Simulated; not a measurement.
# The cost of calculations on C3Si6

C3Si6 has 9 atoms, and is taken here as neutral and with spin multiplicity 1. A run at the CCSD(T)/def2-SVP level (150 basis functions) finished in 23 s, on 4 threads of an Arm Neoverse V1, building on an earlier run. Every run below took under a minute.

Neighbour distances: Si–Si 2.49 to 2.54 Å, Si–C 1.83 to 2.31 Å, C–C 1.49 to 1.60 Å. Single points, run with an electronic-structure code. Settings: no search from other starts. Hardware for each run: 4 threads of an Arm Neoverse V1.

| Method | Basis | Energy (hartree) | Correlation energy (hartree) | HOMO–LUMO gap (eV) | Dipole (D) | Wall time | Notes |
| --- | --- | --- | --- | --- | --- | --- | --- |
| PBE-D4 | def2-TZVP (315 functions) | −1850.20091 | – | 1.27 | – | 7.0 s | started from an earlier run |
| revPBE-D4 | def2-TZVP (315 functions) | −1850.86903 | – | 1.28 | – | 7.5 s | started from an earlier run |
| B97M-V | def2-TZVP (315 functions) | −1850.73361 | – | 1.48 | – | 31 s | started from an earlier run |
| r²SCAN-D4 | def2-TZVP (315 functions) | −1850.94251 | – | 1.44 | 0.41 | 19 s | started from an earlier run; also forces |
| HF | STO-3G (69 functions) | −1825.45109 | – | 7.79 | – | 0.50 s |  |
| CAM-B3LYP-D4 | def2-TZVP (315 functions) | −1851.08551 | – | 4.51 | – | 18 s | started from an earlier run |
| PBE0-D4 | def2-TZVP (315 functions) | −1850.32731 | – | 2.62 | – | 21 s | started from an earlier run |
| MP2 | def2-TZVP (315 functions) | −1848.13762 | −1.17413 | – | – | 19 s | 33 frozen orbitals; started from an earlier run |
| RPA@PBE | def2-TZVP (315 functions) | −1848.67390 | −1.81151 | – | – | 20 s | 33 frozen orbitals; started from an earlier run |
| CCSD(T) | def2-SVP (150 functions) | −1847.27688 | −1.04314 | – | – | 23 s | 33 frozen orbitals; started from an earlier run |

No ratio to PBE-D4/def2-TZVP is drawn for the higher levels, because of different settings or a start from an earlier run.

The CCSD(T)/def2-SVP run was launched with `dft run in.yaml --threads 4 --pin off --events-out ev --progress --plain --max-ram 4787MiB`.

Times are wall-clock times, each measured once on a host shared with other jobs, which makes it rough. The times of the program are those of a development build of December 2026. Results belong to these settings; their convergence is not shown here.
